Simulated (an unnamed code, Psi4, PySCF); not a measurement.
# What PBE and CCSD(T) cost for InCl

InCl (SMILES [Cl][In]) has 2 atoms, and is taken here as neutral and with spin multiplicity 1. A run at the CCSD(T)/def2-QZVPP level (152 basis functions) needed 2.8 s in the unnamed code, on 8 threads of an Arm Neoverse V1.

Neighbour distances: In–Cl 2.41 Å. Single points, run with the unnamed code.

| Method | Basis | Energy (hartree) | Correlation energy (hartree) | HOMO–LUMO gap (eV) | Wall time | Hardware | Notes |
| --- | --- | --- | --- | --- | --- | --- | --- |
| LDA | def2-TZVPP (92 functions) | −648.62693 | – | – | 0.25 s | 8 threads, Arm Neoverse V1 | core potential |
| PBE-D4 | def2-TZVPP (92 functions) | −650.24981 | – | – | 0.30 s | 8 threads, Arm Neoverse V1 | core potential |
| B97M-V | def2-TZVPP (92 functions) | −650.31355 | – | – | 0.95 s | 8 threads, Arm Neoverse V1 | core potential |
| r²SCAN-D4 | def2-TZVPP (92 functions) | −650.47036 | – | – | 0.80 s | 8 threads, Arm Neoverse V1 | core potential |
| HF | def2-TZVPPD (107 functions) | −648.81257 | – | 9.61 | 3.9 s | 1 thread, Arm Neoverse V1 | core potential |
| B3LYP-D4 | def2-TZVPP (92 functions) | −650.52128 | – | – | 0.45 s | 8 threads, Arm Neoverse V1 | core potential |
| PBE0-D4 | def2-TZVPP (92 functions) | −650.28093 | – | 5.48 | 0.40 s | 8 threads, Arm Neoverse V1 | core potential |
| ωB97M-V | def2-TZVPP (92 functions) | −650.35635 | – | – | 1.0 s | 8 threads, Arm Neoverse V1 | core potential |
| B2PLYP | def2-TZVPP (92 functions) | −650.09169 | – | – | 0.70 s | 8 threads, Arm Neoverse V1 | 9 frozen orbitals; core potential |
| MP2 | x2c-TZVPall (97 functions) | −6339.84973 | −0.47227 | – | 4.8 s | 1 thread, Arm Neoverse V1 | 23 frozen orbitals; also forces |
| RPA@PBE | def2-TZVPP (92 functions) | −649.45518 | −0.67271 | – | 0.70 s | 8 threads, Arm Neoverse V1 | 9 frozen orbitals; core potential |
| CCSD(T) | def2-TZVPP (92 functions) | −649.29113 | −0.47930 | – | 0.80 s | 8 threads, Arm Neoverse V1 | 9 frozen orbitals; core potential |
| CCSD(T) | def2-QZVPP (152 functions) | −649.49292 | −0.66733 | – | 2.8 s | 8 threads, Arm Neoverse V1 | 9 frozen orbitals; core potential |
| CCSDT | STO-3G (36 functions) | −6137.55787 | −0.03888 | – | 0.44 s | 1 thread, AMD EPYC 9R45 (Zen 5) | 23 frozen orbitals |
| CCSDT(Q) | STO-3G (36 functions) | −6137.55796 | −0.03898 | – | 0.62 s | 1 thread, AMD EPYC 9R45 (Zen 5) | 23 frozen orbitals |
| CCSDTQ | STO-3G (36 functions) | −6137.55796 | −0.03897 | – | 11 s | 1 thread, AMD EPYC 9R45 (Zen 5) | 23 frozen orbitals |
| full CI | STO-3G (36 functions) | −6137.55796 | – | – | 0.48 s | 1 thread, AMD EPYC 9R45 (Zen 5) | 23 frozen orbitals |

No ratio to PBE-D4/def2-TZVPP is drawn for the higher levels, because of different hardware or settings or a very short run.

Neighbour distances at the start: In–Cl 2.41 Å. Geometry optimisations, computed with the unnamed code. Settings: def2-TZVPP (92 functions); core potential.

| Method | Energy (hartree) | Correlation energy (hartree) | Dipole (D) | Wall time | Hardware | Notes |
| --- | --- | --- | --- | --- | --- | --- |
| PBE-D4 | −650.24990 | – | 3.45 | 3.4 s | 2 threads, Arm Neoverse V1 |  |
| r²SCAN-D4 | −650.47036 | – | 3.33 | 7.8 s | 2 threads, Arm Neoverse V1 |  |
| B3LYP-D4 | −650.52141 | – | 3.68 | 5.3 s | 2 threads, Arm Neoverse V1 |  |
| B2PLYP | −650.09171 | – | – | 16 s | 2 threads, Arm Neoverse V1 | 9 frozen orbitals |
| MP2 | −649.26582 | −0.45410 | – | 4.4 s | 1 thread, AMD EPYC 9R45 (Zen 5) | 9 frozen orbitals |
| CCSD(T) | −649.29114 | −0.47934 | – | 1.7 min | 4 threads, AMD EPYC (Zen 3) | 9 frozen orbitals |

No ratio to PBE-D4 is drawn for the higher levels, because of different hardware or settings or possibly different numbers of steps.

Neighbour distances: In–Cl 2.41 Å. Single points, computed with Psi4 1.11. Settings: def2-TZVPPD (107 functions); core potential.

| Method | Energy (hartree) | Correlation energy (hartree) | HOMO–LUMO gap (eV) | Dipole (D) | Notes |
| --- | --- | --- | --- | --- | --- |
| PBE | −650.24937 | – | 3.88 | 3.42 | also forces |
| r²SCAN | −650.47098 | – | 4.33 | 3.40 |  |
| HF | −648.81257 | – | 9.61 | 3.52 | also forces |
| BHLYP | −650.35670 | – | 6.93 | 3.68 |  |
| DSD-PBEP86 | −649.75749 | – | – | – | 9 frozen orbitals; density fitting for correlation |
| MP2 | −649.26902 | −0.45645 | – | – | 9 frozen orbitals |
| MP3 | −649.27475 | −0.46218 | – | – | 9 frozen orbitals |
| CCSD(T) | −649.29455 | −0.48197 | – | – | 9 frozen orbitals |

MP2 gives 95 % of the correlation energy of CCSD(T).

The geometry is the same as just above. Single points, computed with PySCF 2.14.0. Settings: STO-3G (36 functions).

| Method | Energy (hartree) | Correlation energy (hartree) | HOMO–LUMO gap (eV) | Dipole (D) | Notes |
| --- | --- | --- | --- | --- | --- |
| PBE | −6139.27096 | – | 3.14 | 2.94 |  |
| r²SCAN | −6140.25209 | – | 3.77 | 3.03 |  |
| HF | −6137.51898 | – | 10.80 | 3.76 |  |
| PBE0 | −6139.67449 | – | 5.47 | 3.26 |  |
| B2PLYP | −6139.46331 | – | – | – | 23 frozen orbitals |
| MP2 | −6137.54382 | −0.02483 | – | – | 23 frozen orbitals |
| CISD | −6137.55652 | −0.03754 | – | – | 23 frozen orbitals |
| CCSD(T) | −6137.55780 | −0.03881 | – | – | 23 frozen orbitals |
| CCSDT | −6137.55787 | −0.03888 | – | – | 23 frozen orbitals |

No ratio to PBE is drawn for the higher levels, because of a very short run.

The CCSD(T)/def2-QZVPP run was launched with `dft run in.yaml --threads 8 --pin off --events-out ev --progress --plain --max-ram 19148MiB`.

Times are wall-clock times, each measured once on a shared host, where other jobs can slow it. The times of the unnamed code are those of a development build of December 2026. Unless noted, its times include a search for a lower state from other starts. The results hold for the settings shown, and need not be converged.
